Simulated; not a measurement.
# What BLYP and CCSD(T) cost for C9H10O2

C9H10O2 (SMILES CCc1ccccc1C(=O)O) has 21 atoms, and is taken here as neutral and with spin multiplicity 1. A run at the CCSD(T)/def2-SVP level (204 basis functions) needed 5.0 s, on one NVIDIA H100 GPU and 4 threads of an AMD EPYC 7R13 (Zen 3). Every run below took under a minute.

Neighbour distances: C–O 1.21 to 1.35 Å, C–C 1.38 to 1.53 Å, O–H 0.97 Å, C–H 1.08 to 1.09 Å. Single points, computed with an electronic-structure code. Each one ran with one NVIDIA H100 GPU and 4 threads of an AMD EPYC 7R13 (Zen 3).

| Method | Basis | Energy (hartree) | Correlation energy (hartree) | HOMO–LUMO gap (eV) | Dipole (D) | Wall time | Notes |
| --- | --- | --- | --- | --- | --- | --- | --- |
| BLYP-D4 | def2-TZVPP (481 functions) | −499.51560 | – | 4.00 | – | 7.5 s |  |
| revPBE-D4 | def2-TZVPP (481 functions) | −499.57041 | – | 4.02 | – | 12 s |  |
| B97M-V | def2-TZVPP (481 functions) | −499.62938 | – | 4.41 | – | 9.5 s |  |
| r²SCAN-D4 | def2-TZVPP (481 functions) | −499.37949 | – | 4.34 | 1.53 | 9.0 s | also forces |
| HSE06-D4 | def2-TZVPP (481 functions) | −499.06050 | – | 5.13 | – | 8.5 s |  |
| PBE0-D4 | def2-TZVPP (481 functions) | −499.08846 | – | 5.89 | – | 9.5 s |  |
| ωB97X-V | def2-TZVPP (481 functions) | −499.50088 | – | 10.10 | – | 6.0 s |  |
| B2PLYP | def2-TZVPP (481 functions) | −499.24101 | – | – | – | 4.8 s | 11 frozen orbitals |
| CCSD(T) | def2-SVP (204 functions) | −497.70339 | −1.67957 | – | – | 5.0 s | 11 frozen orbitals |

No ratio to BLYP-D4/def2-TZVPP is drawn for the higher levels, because of different settings or a GPU on a shared host.

The CCSD(T)/def2-SVP run was launched with `dft run in.yaml --threads 4 --pin off --events-out ev --progress --plain --max-ram 66560MiB --backend cuda --devices 0, --max-vram 37GiB`.

Times are wall-clock times, each measured once on a shared host, where other jobs can slow it. Other jobs may have used the GPU too. The times of the program are those of a development build of December 2026. Unless noted, its times include a search for a lower state from other starts. The results hold for the settings shown, and need not be converged.
